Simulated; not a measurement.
C2H2BCl at 6 levels of theory: results, times and hardware

C2H2BCl has 6 atoms, and is taken here as neutral and with spin multiplicity 1. A run at the CCSD(T)/def2-TZVPP level (163 basis functions) needed 27 s, on 2 threads of an Arm Neoverse V2. Every run below took under a minute.

Neighbour distances: C–C 1.21 Å, B–C 1.52 Å, Cl–H 1.28 Å, C–H 1.07 Å. No bond of normal length joins C2HB and HCl, which come within 2.68 Å. Single points, run with an electronic-structure code. Settings: def2-TZVPP (163 functions). Each one ran with 2 threads of an Arm Neoverse V2.

Method     Energy (hartree)  Correlation energy (hartree)  HOMO–LUMO gap (eV)  Wall time  Notes
PBE-D4     −561.98820        –                             –                   1.4 s
r²SCAN-D4  −562.21890        –                             –                   3.0 s
B3LYP-D4   −562.35381        –                             –                   1.9 s
PBE0-D4    −562.03233        –                             3.87                1.9 s
ωB97M-V    −562.26075        –                             –                   6.0 s
CCSD(T)    −561.60345        −0.63954                      –                   27 s       8 frozen orbitals

With matching settings and hardware, r²SCAN-D4 took about 2.1 times as long as PBE-D4, ωB97M-V about 4.3 times and CCSD(T) about 19 times.

The CCSD(T) run was launched with:
    dft run in.yaml --threads 2 --pin off --events-out ev --progress --plain --max-ram 4352MiB

Each time is the wall time of a single run on a shared host, where other jobs can slow it. The program was a development build of December 2026, and later builds may differ in speed. Unless noted, its times include a search for a lower state from other starts. Results belong to these settings; their convergence is not shown here.
